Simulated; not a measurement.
# How long does G₀W₀@PBE take for KYO2?

The system is a crystal of composition KYO2. A run at the G₀W₀@PBE level (4 atoms, 4×4×4 k mesh) took 3.3 min, on 2 threads of an Intel Xeon 6975P-C (Granite Rapids).

Cell: 4 atoms, space group R-3m, edges of 6.507 Å, angles of 30.8°, 16.02 Å³ per atom. Single points, computed with an electronic-structure code. Settings: no spin polarisation. Each one ran with 2 threads of an Intel Xeon 6975P-C (Granite Rapids).

| Method | Basis | k mesh | Gap (eV) | Pressure (GPa) | Largest force (eV/Å) | Wall time | Notes |
| --- | --- | --- | --- | --- | --- | --- | --- |
| PBE | PAW, 420 eV | 8×8×8 | 4.06 | 2.0 | 0.064 | 2.5 s | also forces, stress and bands on a path |
| r²SCAN | PAW, 500 eV | 8×8×8 | 4.55 | 0.0 | 0.001 | 4.6 s | also forces, stress and bands on a path |
| HSE06 | PAW, 420 eV | 6×6×6 | 5.62 | −0.3 | 0.113 | 2.5 min | also forces, stress and bands on a path |
| PBE0 | PAW, 420 eV | 6×6×6 | 6.37 | −0.4 | 0.109 | 2.6 min | also forces, stress and bands on a path |
| G₀W₀@HSE06 | PAW, 420 eV | 4×4×4 | 6.57 | – | – | 2.3 min | 241 empty bands; screening to 140 eV; contour deformation |
| G₀W₀@LDA | PAW, 420 eV | 4×4×4 | 5.89 | – | – | 66 s | 241 empty bands; screening to 140 eV; contour deformation |
| G₀W₀@PBE | PAW, 420 eV | 4×4×4 | 5.95 | – | – | 3.3 min | 442 empty bands; screening to 210 eV; contour deformation |

No ratio to PBE is drawn for the higher levels, since the runs differ in settings. The 6.57 eV of G₀W₀@HSE06 is a quasiparticle gap; its starting point has 5.62 eV.

Starting cell: 4 atoms, space group R-3m, edges of 6.565 Å, angles of 30.7°, 16.38 Å³ per atom. Relaxations of cell and atoms, computed with an electronic-structure code. Settings: an 8×8×8 k mesh; no spin polarisation. Each run used 2 threads of an Intel Xeon 6975P-C (Granite Rapids).

| Method | Basis | Relaxed volume (Å³/atom) | Gap (eV) | Wall time | Notes |
| --- | --- | --- | --- | --- | --- |
| PBEsol | PAW, 420 eV | 15.72 | 3.97 | 12 s |  |
| r²SCAN | PAW, 500 eV | 16.02 | 4.55 | 21 s | also fields on a grid |

No cost ratio is given, since the runs differ in settings.

The G₀W₀@PBE run was launched with `dft run input.yaml --threads 2 --pin off --max-ram 3686MiB --backend cpu --events-out ev --progress --plain --runs-dir out`.

Each time is the wall time of a single run on a shared host, where other jobs can slow it. The times of the program are those of a development build of December 2026. Gaps are read on the k mesh, which can miss the band edges. The results hold for the settings shown, and need not be converged.
